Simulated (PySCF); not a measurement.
# Ir2N2 at 4 levels of theory: results, times and hardware

Ir2N2 has 4 atoms, and is taken here as neutral and with spin multiplicity 3, which need not be its ground state. A run at the CAM-B3LYP level (92 basis functions) finished in 8.3 s in PySCF, on 2 threads of an Arm Neoverse V1, building on an earlier run. Every run below took under ten seconds.

Neighbour distances: Ir–Ir 2.81 Å, Ir–N 1.80 to 1.83 Å. Single points with forces, computed with PySCF 2.14.0. Settings: Ir def2-SVP with ECP60, N def2-SVP (92 functions); unrestricted; density fitting; started from an earlier run. Each run used 2 threads of an Arm Neoverse V1.

| Method | Energy (hartree) | Dipole (D) | Wall time |
| --- | --- | --- | --- |
| PBE | −318.00660 | 0.12 | 5.8 s |
| M06-L | −318.09958 | 0.14 | 8.9 s |
| TPSS | −318.02057 | 0.11 | 9.0 s |
| CAM-B3LYP | −317.78249 | 0.10 | 8.3 s |

No ratio to PBE is drawn for M06-L, TPSS or CAM-B3LYP, because of a start from an earlier run.

The CAM-B3LYP run was launched with `OMP_NUM_THREADS=2 python run.py`.

Each time is the wall time of a single run on a host shared with other jobs, which makes it rough. The results hold for the settings shown, and need not be converged.
